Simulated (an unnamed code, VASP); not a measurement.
# The cost of calculations on Si16C15H

The system is a supercell of composition Si16C15H with a charge of −2 per cell.

Cell: 32 atoms, edges of 6.188, 6.188 and 10.129 Å, angles of 90°, 90° and 120°, 10.50 Å³ per atom. Single points with forces, computed with the unnamed code. Settings: spin-polarised; total moment held. Hardware for each run: one NVIDIA H100 GPU and 2 threads of an AMD EPYC 7R13 (Zen 3).

| Method | Basis | k mesh | Gap (eV) | Largest force (eV/Å) | Net moment (μB) | Wall time | Notes |
| --- | --- | --- | --- | --- | --- | --- | --- |
| LDA | PAW (an earlier set), 420 eV | 1×1×1 shifted | 0.36 | 0.205 | 1.00 | 25 s |  |
| PBE | PAW (an earlier set), 420 eV | 2×2×2 shifted | 0.21 | 0.755 | 1.00 | 20 s | started from an earlier run; also populations, field gradients and analysis of states |
| r²SCAN | PAW (an earlier set), 500 eV | 1×1×1 shifted | 1.08 | 0.143 | 1.00 | 21 s |  |

No ratio to PBE is drawn for r²SCAN, since the runs differ in settings.

Another structure of this composition: 32 atoms, edges of 7.586 Å, angles of 109.5°, 10.50 Å³ per atom. Single points with forces, stress and populations, computed with VASP 6.6.1. Settings: plane waves to 520 eV with PAW (C, H, Si); spin-polarised; total moment held.

| Method | k mesh | Largest force (eV/Å) | Net moment (μB) | Notes |
| --- | --- | --- | --- | --- |
| PBE | 1×1×1 | 1.389 | 1.00 |  |
| HSE06 | 1×1×1 shifted | 0.168 | 1.00 | PRECFOCK = Fast; also field gradients |

HSE06 includes a first step with PBE.

Each step of the HSE06 run was launched with `mpirun -np 1 vasp_std > vasp.out`.

Times are wall-clock times, each measured once on a shared host, where other jobs can slow it. Other jobs may have used the GPU too. The unnamed code was a development build of December 2026, and later builds may differ in speed. With spin, its times can include a search for a lower state. Gaps lie between the cell's highest filled and lowest empty level on the k mesh. The 1×1×1 mesh is coarse, and a denser one would cost more. Results belong to these settings; their convergence is not shown here.
